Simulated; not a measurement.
# In63P65 at 2 levels of theory: results, times and hardware

The system is a supercell of composition In63P65 with a charge of +2 per cell. A run at the HSE06 level (128 atoms, 1×1×1 shifted k mesh) finished in 2.7 min, on one NVIDIA GB200 GPU and 8 threads of an Arm Neoverse V2. Every run below took under five minutes.

Cell: 128 atoms, edges of 16.626 Å, angles of 60°, 25.39 Å³ per atom. Single point with forces, populations and analysis of states, computed with an electronic-structure code. Settings: plane waves to 420 eV with PAW; a 1×1×1 shifted k mesh; no spin polarisation; symmetry off. HSE06 took 2.7 min on one NVIDIA GB200 GPU and 8 threads of an Arm Neoverse V2. Result: gap 1.40 eV, largest force 0.083 eV/Å.

Starting cell: 128 atoms, edges of 16.626 Å, angles of 60°, 25.39 Å³ per atom. Its atoms' positions may differ from those above. Relaxation of the atoms, run with an electronic-structure code. Further output: populations. Settings: plane waves to 420 eV with PAW; a 1×1×1 shifted k mesh; no spin polarisation; symmetry off. PBEsol took 12 s on one NVIDIA GB200 GPU and 8 threads of an Arm Neoverse V2. Result: gap 0.66 eV.

The HSE06 run was launched with `dft run in.yaml --threads 8 --pin off --max-ram 118750MiB --runs-dir r --events-out ev --progress --plain --backend cuda --devices 0, --max-vram 170GiB`.

Times are wall-clock times, each measured once on a shared host, where other jobs can slow it. Other jobs may have used the GPU too. The program was a development build of December 2026, and later builds may differ in speed. Gaps lie between the cell's highest filled and lowest empty level on the k mesh. Results belong to these settings; their convergence is not shown here.
